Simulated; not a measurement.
# AlSi128C128: results and run times by method

The system is a supercell of composition AlSi128C128 with a charge of +2 per cell. A run at the HSE06 level (257 atoms, 1×1×1 shifted k mesh) took 8.7 min, on one NVIDIA GB300 GPU and 8 threads of an Arm Neoverse V2. Every run below took under ten minutes.

Cell: 257 atoms, edges of 12.312, 10.663 and 20.152 Å, angles of 90°, 10.29 Å³ per atom. Single point with forces, populations and analysis of states, run with an electronic-structure code. Settings: plane waves to 420 eV with PAW; a 1×1×1 shifted k mesh; spin-polarised; symmetry off. HSE06 took 8.7 min on one NVIDIA GB300 GPU and 8 threads of an Arm Neoverse V2. Result: largest force 0.218 eV/Å.

At one k point in this cell, the results of HSE06 may be off.

Starting cell: 257 atoms, edges of 12.312, 10.663 and 20.152 Å, angles of 90°, 10.29 Å³ per atom. Its atoms' positions may differ from those above. Relaxation of the atoms, computed with an electronic-structure code. Further output: populations. Settings: plane waves to 420 eV with PAW; a 1×1×1 shifted k mesh; spin-polarised; symmetry off. PBEsol took 43 s on one NVIDIA GB300 GPU and 8 threads of an Arm Neoverse V2. Result: gap 0.21 eV, net moment 1.00 μB.

The HSE06 run was launched with `dft run in.yaml --threads 8 --pin off --max-ram 118750MiB --runs-dir r --events-out ev --progress --plain --backend cuda --devices 0,`.

Each time is the wall time of a single run on a shared host, where other jobs can slow it. Other jobs may have used the GPU too. The times of the program are those of a development build of December 2026. With spin, its times can include a search for a lower state. Gaps lie between the cell's highest filled and lowest empty level on the k mesh. The results hold for the settings shown, and need not be converged.
